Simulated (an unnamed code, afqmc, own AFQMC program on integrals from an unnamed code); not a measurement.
# What PBE and CCSD(T) cost for MgPH2

MgPH2 has 4 atoms, and is taken here as neutral and with spin multiplicity 6, which need not be its ground state. A run at the CCSD(T)/def2-QZVPP level (193 basis functions) finished in 47 s in the unnamed code, on 4 threads of an Arm Neoverse V2.

Neighbour distances: Mg–P 2.69 Å, P–H 1.42 Å, Mg–H 1.80 Å. Single points, computed with the unnamed code. Settings: unrestricted.

| Method | Basis | Energy (hartree) | Correlation energy (hartree) | Wall time | Hardware | Notes |
| --- | --- | --- | --- | --- | --- | --- |
| BLYP | def2-QZVPP (193 functions) | −542.33271 | – | 23 s | 1 thread, Arm Neoverse V2 |  |
| PBE | def2-QZVPP (193 functions) | −542.05541 | – | 13 s | 1 thread, Arm Neoverse V2 |  |
| B97M-V | def2-QZVPP (193 functions) | −542.19410 | – | 76 s | 1 thread, Arm Neoverse V2 |  |
| r²SCAN | def2-QZVPP (193 functions) | −542.29359 | – | 26 s | 1 thread, Arm Neoverse V2 |  |
| HF | def2-QZVPP (193 functions) | −541.29948 | – | 14 s | 1 thread, Arm Neoverse V2 |  |
| B3LYP | def2-QZVPP (193 functions) | −542.37494 | – | 21 s | 1 thread, Arm Neoverse V2 |  |
| PBE0 | def2-QZVPP (193 functions) | −542.10724 | – | 17 s | 1 thread, Arm Neoverse V2 |  |
| ωB97M-V | def2-QZVPP (193 functions) | −542.27414 | – | 85 s | 1 thread, Arm Neoverse V2 |  |
| B2PLYP | def2-QZVPP (193 functions) | −542.09314 | – | 33 s | 1 thread, Arm Neoverse V2 | 10 frozen orbitals |
| MP2 | def2-QZVPP (193 functions) | −541.42759 | −0.12810 | 70 s | 1 thread, Arm Neoverse V1 | 10 frozen orbitals |
| CCSD(T) | def2-TZVPP (102 functions) | −541.43095 | −0.15074 | 6.5 s | 1 × NVIDIA H100 + 2 threads, AMD EPYC 7R13 (Zen 3) | 10 frozen orbitals |
| CCSD(T) | def2-QZVPP (193 functions) | −541.46007 | −0.16058 | 47 s | 4 threads, Arm Neoverse V2 | 10 frozen orbitals |
| CCSDT(Q) | cc-pVDZ (46 functions) | −541.39102 | −0.12014 | 20 s | 1 thread, Arm Neoverse V1 | 10 frozen orbitals |

No ratio to PBE/def2-QZVPP is drawn for the higher levels, because of different hardware or settings or searches for a lower state. MP2/def2-QZVPP gives 80 % of the correlation energy of CCSD(T)/def2-QZVPP.

The geometry is the same as above. Single point, computed with afqmc (an in-house AFQMC program). Settings: cc-pVDZ (46 functions); unrestricted; 9 correlated electrons; integrals made beforehand; AFQMC/CISD (phaseless, with the CISD trial state; statistical error 0.19 millihartree). Result: energy −541.39049 hartree.

The CCSD(T)/def2-QZVPP run was launched with `dft run in.yaml --threads 4 --pin off --events-out ev --progress --plain --max-ram 9574MiB`.

Times are wall-clock times, each measured once on a shared host, where other jobs can slow it. Other jobs may have used the GPU too. The times of the unnamed code are those of a development build of December 2026. Unless noted, its times include a search for a lower state from other starts. Results belong to these settings; their convergence is not shown here.
